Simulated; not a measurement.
# How long does CCSD(T) take for C4H9FOS2?

C4H9FOS2 (SMILES CCS(=O)CSCF) has 17 atoms, and is taken here as neutral and with spin multiplicity 1. A run at the CCSD(T)/def2-SVP level (165 basis functions) took 54 s, on 4 threads of an Arm Neoverse V2.

Neighbour distances include: S–O 1.52 Å, C–S 1.81 to 1.87 Å, C–F 1.37 Å, C–C 1.52 Å. Single points, computed with an electronic-structure code. Each one ran with 4 threads of an Arm Neoverse V2.

| Method | Basis | Energy (hartree) | Correlation energy (hartree) | Wall time | Notes |
| --- | --- | --- | --- | --- | --- |
| MP2 | def2-TZVPP (396 functions) | −1127.72044 | −1.54483 | 11 s | 16 frozen orbitals |
| CCSD(T) | def2-SVP (165 functions) | −1126.80187 | −1.32581 | 54 s | 16 frozen orbitals |

No ratio is drawn from the two times, since the runs differ in settings.

Another geometry was used too. Neighbour distances include: S–O 1.46 Å, C–S 1.81 to 1.88 Å, C–F 1.36 Å, C–C 1.51 Å. Single point, run with an electronic-structure code. Settings: def2-SVP (165 functions); no search from other starts. r²SCAN-D4 took 2.1 s on 4 threads of an Arm Neoverse V2. Result: energy −1128.50307 hartree.

The CCSD(T)/def2-SVP run was launched with `dft run input.yaml --threads 4 --pin off --max-ram 7830MiB --events-out events.jsonl --progress --plain --runs-dir runs`.

Times are wall-clock times, each measured once on a host shared with other jobs, which makes it rough. The program was a development build of December 2026, and later builds may differ in speed. Unless noted, its times include a search for a lower state from other starts. The results hold for the settings shown, and need not be converged.
